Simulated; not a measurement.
# The cost of calculations on HfH4SO3

HfH4SO3 (SMILES [OH][Hf]([OH])([OH])[SH]) has 9 atoms, and is taken here as neutral and with spin multiplicity 1. A run at the CCSD(T)/def2-TZVPP level (247 basis functions) took 3.3 min, on 4 threads of an Arm Neoverse V2. Every run below took under five minutes.

Neighbour distances: Hf–S 2.48 Å, Hf–O 1.92 Å, S–H 1.35 Å, O–H 0.95 Å. Single points, computed with an electronic-structure code. Settings: core potential. Each run used 4 threads of an Arm Neoverse V2.

| Method | Basis | Energy (hartree) | Correlation energy (hartree) | HOMO–LUMO gap (eV) | Dipole (D) | Wall time | Notes |
| --- | --- | --- | --- | --- | --- | --- | --- |
| BLYP-D4 | def2-TZVPP (247 functions) | −674.63129 | – | 4.67 | – | 2.1 s |  |
| revPBE-D4 | def2-TZVPP (247 functions) | −674.58800 | – | 4.87 | – | 1.8 s |  |
| B97M-V | def2-TZVPP (247 functions) | −674.50953 | – | 5.30 | – | 8.5 s |  |
| r²SCAN-D4 | def2-TZVPP (247 functions) | −674.56478 | – | 5.41 | 3.37 | 4.5 s | also forces |
| HSE06-D4 | def2-TZVPP (247 functions) | −674.26459 | – | 6.08 | – | 2.9 s |  |
| PBE0-D4 | def2-TZVPP (247 functions) | −674.28368 | – | 6.83 | – | 2.5 s |  |
| r²SCAN0-D4 | def2-TZVPP (247 functions) | −674.47825 | – | 7.35 | – | 4.7 s |  |
| B2PLYP | def2-TZVPP (247 functions) | −674.30449 | – | – | – | 4.6 s | 8 frozen orbitals |
| MP2 | def2-QZVPP (442 functions) | −673.69393 | −1.35227 | – | – | 13 s | 8 frozen orbitals |
| RPA@PBE | def2-TZVPP (247 functions) | −674.11101 | −1.87058 | – | – | 5.5 s | 8 frozen orbitals |
| CCSD(T) | def2-TZVPP (247 functions) | −673.60994 | −1.29111 | – | – | 3.3 min | 8 frozen orbitals |

With matching settings and hardware, B2PLYP/def2-TZVPP took about 2.2 times as long as BLYP-D4/def2-TZVPP, RPA@PBE/def2-TZVPP about 2.6 times and CCSD(T)/def2-TZVPP about 94 times. No ratio to BLYP-D4/def2-TZVPP is drawn for r²SCAN-D4/def2-TZVPP or MP2/def2-QZVPP, since the runs differ in settings.

The CCSD(T)/def2-TZVPP run was launched with `dft run in.yaml --threads 4 --pin off --events-out ev --progress --plain --max-ram 10444MiB`.

Each time is the wall time of a single run on a shared host, where other jobs can slow it. The program was a development build of December 2026, and later builds may differ in speed. Unless noted, its times include a search for a lower state from other starts. Results belong to these settings; their convergence is not shown here.
